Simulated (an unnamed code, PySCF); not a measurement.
# C3H5FO: results and run times by method

C3H5FO (SMILES CCC(=O)F) has 10 atoms, and is taken here as neutral and with spin multiplicity 1. A run at the MP2/def2-TZVPP level (225 basis functions) needed 4.8 s in the unnamed code, on 2 threads of an Intel Xeon.

Neighbour distances: C–F 1.35 Å, C–O 1.18 Å, C–C 1.50 to 1.52 Å, C–H 1.10 Å. NMR calculations, computed with PySCF 2.14.0 (with in-house routines). Settings: density fitting. Each one ran with 1 thread of an Arm Neoverse V2.

| Method | Basis | Mean C shielding (ppm) | Mean H shielding (ppm) | HOMO–LUMO gap (eV) | Notes |
| --- | --- | --- | --- | --- | --- |
| PBE | pcSseg-2 (250 functions) | 107.1 | 29.47 | 5.52 |  |
| PBE0 | pcSseg-1 (110 functions) | 112.7 | 29.44 | 8.56 | continuum solvent, dimethylsulfoxide |

Another geometry was used too. Neighbour distances: C–F 1.35 Å, C–O 1.19 Å, C–C 1.50 to 1.52 Å, C–H 1.10 Å. Single points, run with the unnamed code. Hardware for each run: 2 threads of an Intel Xeon.

| Method | Basis | Energy (hartree) | Correlation energy (hartree) | Wall time | Notes |
| --- | --- | --- | --- | --- | --- |
| MP2 | def2-TZVPP (225 functions) | −291.93547 | −0.97917 | 4.8 s | 5 frozen orbitals |
| CCSD(T) | def2-SVP (95 functions) | −291.44563 | −0.83593 | 6.9 s | 5 frozen orbitals |

No cost ratio is given, since the runs differ in settings.

Another geometry was used too. Neighbour distances: C–F 1.36 Å, C–O 1.18 Å, C–C 1.50 to 1.52 Å, C–H 1.09 Å. Single point, run with the unnamed code. Settings: def2-SVP (95 functions); no search from other starts. r²SCAN-D4 took 1.8 s on 2 threads of an Intel Xeon. Result: energy −292.03733 hartree.

The MP2/def2-TZVPP run was launched with `dft run input.yaml --threads 2 --pin off --max-ram 4350MiB --events-out events.jsonl --progress --plain --runs-dir runs`.

Times are wall-clock times, each measured once on a host shared with other jobs, which makes it rough. The unnamed code was a development build of December 2026, and later builds may differ in speed. Unless noted, its times include a search for a lower state from other starts. Results belong to these settings; their convergence is not shown here.
